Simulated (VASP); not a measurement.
# The cost of calculations on Ag

The system is a crystal of composition Ag. A relaxation of cell and atoms at the r²SCAN level (1 atom, 16×16×16 k mesh) needed 3.8 min in VASP, with 1 MPI rank on an AMD EPYC (Zen 5).

Starting cell: 1 atom, space group Pm-3m, edges of 2.660 Å, angles of 90°, 18.82 Å³ per atom. Relaxations of cell and atoms, computed with VASP 6.6.1. Settings: no spin polarisation.

| Method | Basis | k mesh | Relaxed volume (Å³/atom) | Gap (eV) | Wall time | Hardware |
| --- | --- | --- | --- | --- | --- | --- |
| PBE | PAW (Ag), 600 eV | 17×17×17 | 20.75 | none | 35 s | 1 MPI rank, Intel Xeon Platinum 8488C (Sapphire Rapids) |
| r²SCAN | PAW (Ag), 550 eV | 16×16×16 | 20.06 | none | 3.8 min | 1 MPI rank, AMD EPYC (Zen 5) |

No ratio is drawn from the two times, since the runs differ in hardware and settings. The time of r²SCAN includes a first relaxation with PBE, which took 70 s.

Each step of the r²SCAN run was launched with `mpirun -np 1 vasp_std > vasp.out`.

Times are wall-clock times, each measured once on a host shared with other jobs, which makes it rough. Results belong to these settings; their convergence is not shown here.
